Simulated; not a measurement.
# Timings for C6F5I: PBE, B2PLYP and more

C6F5I (SMILES Fc1c(F)c(F)c(I)c(F)c1F) has 12 atoms, and is taken here as neutral and with spin multiplicity 1. A run at the B2PLYP/def2-TZVPP level took 10 s, on 8 threads of an Intel Xeon 6975P-C (Granite Rapids). Every run below took under a minute.

Neighbour distances: C–I 2.06 Å, C–F 1.32 Å, C–C 1.38 to 1.39 Å. Single points, run with an electronic-structure code. Settings: def2-TZVPP; core potential. Each one ran with 8 threads of an Intel Xeon 6975P-C (Granite Rapids).

| Method | Energy (hartree) | Wall time | Notes |
| --- | --- | --- | --- |
| LDA | −1020.22474 | 1.6 s |  |
| PBE-D4 | −1025.08797 | 2.1 s |  |
| r²SCAN-D4 | −1025.61372 | 3.6 s |  |
| B3LYP-D4 | −1025.92828 | 4.0 s |  |
| PBE0-D4 | −1025.10779 | 4.0 s |  |
| ωB97M-V | −1025.62458 | 8.2 s |  |
| B2PLYP | −1025.19384 | 10 s | 15 frozen orbitals |

At the same numerical settings on the same kind of machine, r²SCAN-D4 took about 1.7 times as long as PBE-D4, ωB97M-V about 3.9 times and B2PLYP about 4.9 times.

The B2PLYP run was launched with `dft run input.yaml --threads 8 --pin off --max-ram 22528MiB --backend cpu --events-out ev --progress --plain --runs-dir out`.

Each time is the wall time of a single run on a host shared with other jobs, which makes it rough. The times of the program are those of a development build of December 2026. Unless noted, its times include a search for a lower state from other starts. Results belong to these settings; their convergence is not shown here.
